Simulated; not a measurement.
How long does CCSD(T) take for C2H4GeO?

C2H4GeO (SMILES OC#[C][GeH3]) has 8 atoms, and is taken here as neutral and with spin multiplicity 1. A run at the CCSD(T)/def2-TZVPP level (197 basis functions) finished in 1.9 min, on 2 threads of an Arm Neoverse V2. Every run below took under five minutes.

Neighbour distances include: Ge–C 1.89 Å, C–O 1.30 Å, C–C 1.21 Å, Ge–H 1.54 Å. Single points, computed with an electronic-structure code. Each one ran with 2 threads of an Arm Neoverse V2.

Method     Basis                       Energy (hartree)  Correlation energy (hartree)  HOMO–LUMO gap (eV)  Dipole (D)  Wall time  Notes
BLYP-D4    def2-TZVPP (197 functions)  −2230.84379       –                             –                   –           2.4 s
revPBE-D4  def2-TZVPP (197 functions)  −2230.62965       –                             5.24                –           2.4 s
B97M-V     def2-TZVPP (197 functions)  −2230.41205       –                             5.86                –           9.5 s
r²SCAN-D4  def2-TZVPP (197 functions)  −2230.72567       –                             6.09                2.00        5.5 s      also forces
BHLYP-D4   def2-TZVPP (197 functions)  −2230.71797       –                             9.29                –           3.5 s
HSE06-D4   def2-TZVPP (197 functions)  −2230.37564       –                             6.71                –           3.3 s
PBE0-D4    def2-TZVPP (197 functions)  −2230.38327       –                             7.48                –           3.2 s
B2PLYP     def2-TZVPP (197 functions)  −2230.33496       –                             –                   –           6.0 s      12 frozen orbitals
MP2        def2-QZVPP (380 functions)  −2229.42229       −1.09787                      –                   –           22 s       12 frozen orbitals
RPA@PBE    def2-TZVPP (197 functions)  −2229.46954       −1.25370                      –                   –           5.5 s      12 frozen orbitals
CCSD(T)    def2-TZVPP (197 functions)  −2229.12399       −0.84817                      –                   –           1.9 min    12 frozen orbitals

With matching settings and hardware, B2PLYP/def2-TZVPP took about 2.6 times as long as BLYP-D4/def2-TZVPP, RPA@PBE/def2-TZVPP about 2.3 times and CCSD(T)/def2-TZVPP about 49 times. No ratio to BLYP-D4/def2-TZVPP is drawn for r²SCAN-D4/def2-TZVPP or MP2/def2-QZVPP, since the runs differ in settings.

The CCSD(T)/def2-TZVPP run was launched with:
    dft run in.yaml --threads 2 --pin off --events-out ev --progress --plain --max-ram 4352MiB

Each time is the wall time of a single run on a shared host, where other jobs can slow it. The program was a development build of December 2026, and later builds may differ in speed. Unless noted, its times include a search for a lower state from other starts. The results hold for the settings shown, and need not be converged.
